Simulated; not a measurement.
C4H7B3: results and run times by method

C4H7B3 (SMILES BB1C=CC=C1B) has 14 atoms, and is taken here as neutral and with spin multiplicity 1. A run at the CCSD(T)/def2-SVP level (133 basis functions) needed 26 s, on 2 threads of an Intel Xeon Platinum 8259CL (Cascade Lake). Every run below took under a minute.

Neighbour distances include: C–C 1.36 to 1.48 Å, B–C 1.53 to 1.60 Å, B–B 1.65 Å, C–H 1.09 to 1.10 Å. Single points, run with an electronic-structure code. Each one ran with 2 threads of an Intel Xeon Platinum 8259CL (Cascade Lake).

Method   Basis                       Energy (hartree)  Correlation energy (hartree)  Wall time  Notes
MP2      def2-TZVPP (315 functions)  −230.48814        −0.90738                      18 s       7 frozen orbitals
CCSD(T)  def2-SVP (133 functions)    −230.18438        −0.85147                      26 s       7 frozen orbitals

No cost ratio is given, since the runs differ in settings.

Another geometry was used too. Neighbour distances include: C–C 1.35 to 1.46 Å, B–C 1.52 to 1.60 Å, B–B 1.61 Å, C–H 1.08 Å. Single point, run with an electronic-structure code. Settings: def2-SVP (133 functions); no search from other starts. r²SCAN-D4 took 2.6 s on 2 threads of an Intel Xeon Platinum 8259CL (Cascade Lake). Result: energy −230.74433 hartree, HOMO–LUMO gap 2.38 eV.

The CCSD(T)/def2-SVP run was launched with:
    dft run input.yaml --threads 2 --pin off --max-ram 5220MiB --events-out events.jsonl --progress --plain --runs-dir runs

Each time is the wall time of a single run on a shared host, where other jobs can slow it. The program was a development build of December 2026, and later builds may differ in speed. Unless noted, its times include a search for a lower state from other starts. The results hold for the settings shown, and need not be converged.
